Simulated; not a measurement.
# CH2BeCl: results and run times by method

CH2BeCl has 5 atoms, and is taken here as neutral and with spin multiplicity 2. A run at the r²SCAN-D4/def2-SVP level (51 basis functions) finished in 3.9 s, on 1 thread of an Arm Neoverse N1. Every run below took under ten seconds.

Neighbour distances: C–Cl 1.59 Å, Be–Cl 2.43 Å, Be–C 1.64 Å, Be–H 1.26 Å. No bond of normal length joins CHBeCl and H, which come within 1.90 Å. Single points, computed with an electronic-structure code. Settings: unrestricted. Hardware for each run: 1 thread of an Arm Neoverse N1.

| Method | Basis | Energy (hartree) | Wall time | Notes |
| --- | --- | --- | --- | --- |
| r²SCAN-D4 | def2-SVP (51 functions) | −513.74798 | 3.9 s | no search from other starts |
| HF | STO-3G (21 functions) | −507.29462 | 0.34 s |  |

No ratio is drawn from the two times, since the runs differ in settings. ⟨S²⟩ of the unrestricted determinant reaches 1.73, against 0.75 for a pure spin state.

The r²SCAN-D4/def2-SVP run was launched with `dft run input.yaml --threads 1 --pin off --max-ram 2610MiB --events-out events.jsonl --progress --plain --runs-dir runs`.

Each time is the wall time of a single run on a host shared with other jobs, which makes it rough. The times of the program are those of a development build of December 2026. Unless noted, its times include a search for a lower state from other starts. Results belong to these settings; their convergence is not shown here.
